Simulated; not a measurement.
# How long does CCSD(T) take for InH4O2F?

InH4O2F has 8 atoms, and is taken here as neutral and with spin multiplicity 1. A run at the CCSD(T)/def2-TZVPP level (199 basis functions) needed 65 s, on 4 threads of an Arm Neoverse V2.

Neighbour distances: In–O 1.98 Å, In–H 1.71 Å, F–H 0.92 Å, O–H 0.96 Å. No bond of normal length joins InH3O2 and HF, which come within 2.61 Å. The geometry need not be a minimum. Single points, computed with an electronic-structure code. Settings: core potential. Each one ran with 4 threads of an Arm Neoverse V2.

| Method | Basis | Energy (hartree) | Correlation energy (hartree) | HOMO–LUMO gap (eV) | Wall time | Notes |
| --- | --- | --- | --- | --- | --- | --- |
| LDA | def2-TZVPP (199 functions) | −440.91919 | – | – | 0.65 s |  |
| PBE-D4 | def2-TZVPP (199 functions) | −442.72462 | – | – | 1.1 s |  |
| B97M-V | def2-TZVPP (199 functions) | −442.89285 | – | – | 3.6 s |  |
| r²SCAN-D4 | def2-TZVPP (199 functions) | −442.93249 | – | – | 2.0 s |  |
| B3LYP-D4 | def2-TZVPP (199 functions) | −443.05343 | – | – | 1.2 s |  |
| PBE0-D4 | def2-TZVPP (199 functions) | −442.71821 | – | 7.24 | 1.4 s |  |
| ωB97M-V | def2-TZVPP (199 functions) | −442.84682 | – | – | 4.5 s |  |
| B2PLYP | def2-TZVPP (199 functions) | −442.61349 | – | – | 2.7 s | 7 frozen orbitals |
| MP2 | def2-QZVPP (373 functions) | −442.16640 | −1.31258 | – | 7.5 s | 7 frozen orbitals |
| RPA@PBE | def2-TZVPP (199 functions) | −442.34490 | −1.56928 | – | 2.9 s | 7 frozen orbitals |
| CCSD(T) | def2-TZVPP (199 functions) | −441.93020 | −1.09075 | – | 65 s | 7 frozen orbitals |

At the same numerical settings on the same kind of machine, B2PLYP/def2-TZVPP took about 2.6 times as long as PBE-D4/def2-TZVPP, RPA@PBE/def2-TZVPP about 2.8 times and CCSD(T)/def2-TZVPP about 61 times. No ratio to PBE-D4/def2-TZVPP is drawn for MP2/def2-QZVPP, since the runs differ in settings.

The CCSD(T)/def2-TZVPP run was launched with `dft run in.yaml --threads 4 --pin off --events-out ev --progress --plain --max-ram 9574MiB`.

Times are wall-clock times, each measured once on a host shared with other jobs, which makes it rough. The times of the program are those of a development build of December 2026. Unless noted, its times include a search for a lower state from other starts. The results hold for the settings shown, and need not be converged.
